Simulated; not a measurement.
# How long does PBE0 take for B3H8Se?

B3H8Se has 12 atoms, and is taken here with a charge of −1 and with spin multiplicity 1. A geometry optimisation at the PBE0-D4/def2-TZVPPD level (304 basis functions) took 72 s, on 4 threads of an Arm Neoverse V2. Every run below took under five minutes.

Neighbour distances at the start: B–Se 2.05 to 2.12 Å, B–B 1.96 Å, B–H 1.22 to 1.34 Å. Geometry optimisations, computed with an electronic-structure code.

| Method | Basis | Energy (hartree) | Wall time | Hardware |
| --- | --- | --- | --- | --- |
| PBE-D4 | def2-SVPD (165 functions) | −2480.15161 | 30 s | 4 threads, Intel Xeon at 2.5 GHz (Skylake/Cascade Lake) |
| HF | def2-SVPD (165 functions) | −2478.23576 | 64 s | 4 threads, Intel Xeon at 2.5 GHz (Skylake/Cascade Lake) |
| PBE0-D4 | def2-TZVPPD (304 functions) | −2480.63200 | 72 s | 4 threads, Arm Neoverse V2 |

No ratio to PBE-D4/def2-SVPD is drawn for PBE0-D4/def2-TZVPPD, since the runs differ in hardware and settings.

The PBE0-D4/def2-TZVPPD run was launched with `dft run input.yaml --threads 4 --pin off --max-ram 10240MiB --backend cpu --events-out ev --progress --plain --runs-dir out`.

Each time is the wall time of a single run on a host shared with other jobs, which makes it rough. The program was a development build of December 2026, and later builds may differ in speed. Unless noted, its times include a search for a lower state from other starts. The results hold for the settings shown, and need not be converged.
